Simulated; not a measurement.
# GeSiH6O4 at 2 levels of theory: results, times and hardware

GeSiH6O4 (SMILES O[Si](O)(O)[O][GeH3]) has 12 atoms, and is taken here as neutral and with spin multiplicity 3, which need not be its ground state. A run at the PBE0/def2-SVPD level (202 basis functions) needed 48 s, on 2 threads of an Arm Neoverse V1. Every run below took under a minute.

Neighbour distances: Ge–O 1.79 Å, Si–O 1.64 to 1.65 Å, Ge–H 1.54 Å, O–H 0.96 Å. Single point, run with an electronic-structure code. Settings: def2-SVPD (202 functions); unrestricted. PBE0 took 48 s on 2 threads of an Arm Neoverse V1. Result: energy −2669.70496 hartree.

Another geometry was used too. Neighbour distances: Ge–O 1.76 Å, Si–O 1.62 to 1.63 Å, Ge–H 1.49 to 1.50 Å, O–H 0.95 Å. Single point, computed with an electronic-structure code. Settings: def2-SVP (136 functions); unrestricted; no search from other starts. r²SCAN-D4 took 9.3 s on 2 threads of an Arm Neoverse V1. Result: energy −2670.18466 hartree.

The PBE0/def2-SVPD run was launched with `dft run input.yaml --threads 2 --pin off --max-ram 6090MiB --events-out events.jsonl --progress --plain --runs-dir runs`.

Times are wall-clock times, each measured once on a shared host, where other jobs can slow it. The times of the program are those of a development build of December 2026. Unless noted, its times include a search for a lower state from other starts. Results belong to these settings; their convergence is not shown here.
